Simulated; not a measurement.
# LuMoN3: results and run times by method

The system is a crystal of composition LuMoN3. A run at the r²SCAN level (10 atoms, 4×10×8 k mesh) took 57 s, on 1 thread of an Intel Xeon 6975P-C (Granite Rapids).

Starting cell: 10 atoms, space group Pmma, edges of 8.900, 3.150 and 5.100 Å, angles of 90°, 14.30 Å³ per atom. Relaxation of cell and atoms, computed with an electronic-structure code. Further output: populations. Settings: plane waves to 420 eV with PAW; a 2×4×3 k mesh; spin-polarised. PBE took 96 s on 1 thread of an Intel Xeon 6975P-C (Granite Rapids). Result: relaxed volume 14.20 Å³/atom, gap 0.69 eV.

Another cell: 10 atoms, space group Pmma, edges of 8.543, 3.400 and 4.868 Å, angles of 90°, 14.14 Å³ per atom. Single point with forces and stress, computed with an electronic-structure code. Settings: plane waves to 500 eV with PAW; a 4×10×8 k mesh; no spin polarisation. r²SCAN took 57 s on 1 thread of an Intel Xeon 6975P-C (Granite Rapids). Result: gap 0.54 eV, pressure −3.5 GPa, largest force 0.440 eV/Å.

The r²SCAN run was launched with `dft run input.yaml --threads 1 --pin off --max-ram 2560MiB --backend cpu --events-out ev --progress --plain --runs-dir out`.

Times are wall-clock times, each measured once on a shared host, where other jobs can slow it. The program was a development build of December 2026, and later builds may differ in speed. Gaps are read on the k mesh, which can miss the band edges. Some runs may not have reached the lowest state. The results hold for the settings shown, and need not be converged.
